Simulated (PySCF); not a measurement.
# The cost of calculations on C3HF2NS

C3HF2NS (SMILES Fc1cc(F)sn1) has 8 atoms, and is taken here as neutral and with spin multiplicity 1. An NMR calculation at the WP04/pcSseg-1 level (131 basis functions) took 8.5 s in PySCF, on 1 thread of an Arm Neoverse V1. Every run below took under a minute.

Neighbour distances include: N–S 1.63 Å, C–S 1.73 Å, C–F 1.32 Å, C–N 1.30 Å. NMR calculation, run with PySCF 2.14.0 (with in-house routines). Settings: pcSseg-1 (131 functions); density fitting; continuum solvent, acetonitrile. WP04 took 8.5 s on 1 thread of an Arm Neoverse V1. Result: mean C shielding 15.1 ppm, mean H shielding 25.26 ppm, HOMO–LUMO gap 5.68 eV.

Another geometry was used too. Neighbour distances include: N–S 1.67 Å, C–S 1.72 Å, C–F 1.31 to 1.32 Å, C–N 1.29 Å. NMR calculation, run with PySCF 2.14.0 (with in-house routines). Settings: cc-pVDZ (107 functions); density fitting. PBE took 11 s on 1 thread of an Arm Neoverse V1. Result: mean C shielding 52.2 ppm, mean H shielding 25.77 ppm, HOMO–LUMO gap 4.77 eV.

Times are wall-clock times, each measured once on a shared host, where other jobs can slow it. Results belong to these settings; their convergence is not shown here.
